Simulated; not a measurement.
# How long does CCSD(T) take for C3H4Cl2OSi?

C3H4Cl2OSi (SMILES Cl[SiH2]OC1=C(Cl)C1) has 11 atoms, and is taken here as neutral and with spin multiplicity 1. A run at the CCSD(T)/def2-SVP level (130 basis functions) took 23 s, on 2 threads of an Intel Xeon at 2.7 GHz.

Neighbour distances include: Si–Cl 2.05 Å, C–Cl 1.69 Å, Si–O 1.69 Å, C–O 1.32 Å. Single points, run with an electronic-structure code. Each one ran with 2 threads of an Intel Xeon at 2.7 GHz.

| Method | Basis | Energy (hartree) | Correlation energy (hartree) | Wall time | Notes |
| --- | --- | --- | --- | --- | --- |
| MP2 | def2-TZVPP (306 functions) | −1400.02422 | −1.20119 | 14 s | 19 frozen orbitals |
| CCSD(T) | def2-SVP (130 functions) | −1399.19760 | −1.02163 | 23 s | 19 frozen orbitals |

No cost ratio is given, since the runs differ in settings.

Another geometry was used too. Neighbour distances include: Si–Cl 2.01 Å, C–Cl 1.68 Å, Si–O 1.64 Å, C–O 1.31 Å. Single point, run with an electronic-structure code. Settings: def2-SVP (130 functions); no search from other starts. r²SCAN-D4 took 4.2 s on 2 threads of an Intel Xeon at 2.7 GHz. Result: energy −1401.10690 hartree.

The CCSD(T)/def2-SVP run was launched with `dft run input.yaml --threads 2 --pin off --max-ram 4350MiB --events-out events.jsonl --progress --plain --runs-dir runs`.

Times are wall-clock times, each measured once on a host shared with other jobs, which makes it rough. The times of the program are those of a development build of December 2026. Unless noted, its times include a search for a lower state from other starts. The results hold for the settings shown, and need not be converged.
